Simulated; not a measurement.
# How long does CCSD(T) take for CH3AlN?

CH3AlN has 6 atoms, and is taken here with a charge of +1 and with spin multiplicity 1. A run at the CCSD(T)/def2-TZVPP level (146 basis functions) took 11 s, on 2 threads of an Arm Neoverse V1.

Neighbour distances: Al–N 1.68 Å, C–N 1.26 Å, Al–H 1.55 Å, C–H 1.10 Å. Single points, run with an electronic-structure code. Settings: def2-TZVPP (146 functions). Each run used 2 threads of an Arm Neoverse V1.
- PBE-D4: 1.3 s; energy −336.57685 hartree
- r²SCAN-D4: 2.7 s; energy −336.74593 hartree
- B3LYP-D4: 1.7 s; energy −336.86310 hartree
- PBE0-D4: 1.6 s; energy −336.60227 hartree, HOMO–LUMO gap 5.00 eV
- ωB97M-V: 5.5 s; energy −336.77788 hartree
- CCSD(T) (7 frozen orbitals): 11 s; energy −336.20067 hartree, correlation energy −0.44402 hartree

With matching settings and hardware, r²SCAN-D4 took about 2.0 times as long as PBE-D4, ωB97M-V about 4.2 times and CCSD(T) about 8.1 times.

The CCSD(T) run was launched with `dft run in.yaml --threads 2 --pin off --events-out ev --progress --plain --max-ram 4352MiB`.

Each time is the wall time of a single run on a host shared with other jobs, which makes it rough. The program was a development build of December 2026, and later builds may differ in speed. Unless noted, its times include a search for a lower state from other starts. Results belong to these settings; their convergence is not shown here.
